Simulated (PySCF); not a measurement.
# C5H7NO2: results and run times by method

C5H7NO2 (SMILES OCCc1ccno1) has 15 atoms, and is taken here as neutral and with spin multiplicity 1. An NMR calculation at the PBE0/pcSseg-1 level (171 basis functions) finished in 16 s in PySCF, on 1 thread of an AMD EPYC 9R14 (Zen 4).

Neighbour distances include: N–O 1.35 Å, C–O 1.34 to 1.40 Å, C–N 1.30 Å, C–C 1.37 to 1.54 Å. NMR calculations, run with PySCF 2.14.0 (with in-house routines). Settings: pcSseg-1 (171 functions); density fitting. Hardware for each run: 1 thread of an AMD EPYC 9R14 (Zen 4).

| Method | Mean C shielding (ppm) | Mean H shielding (ppm) | HOMO–LUMO gap (eV) | Wall time | Notes |
| --- | --- | --- | --- | --- | --- |
| LC-ωPBE | 79.0 | 27.46 | 12.06 | 20 s | continuum solvent, benzene |
| PBE0 | 77.9 | 27.54 | 7.10 | 16 s |  |

No cost ratio is given, since the runs differ in settings.

Times are wall-clock times, each measured once on a host shared with other jobs, which makes it rough. Results belong to these settings; their convergence is not shown here.
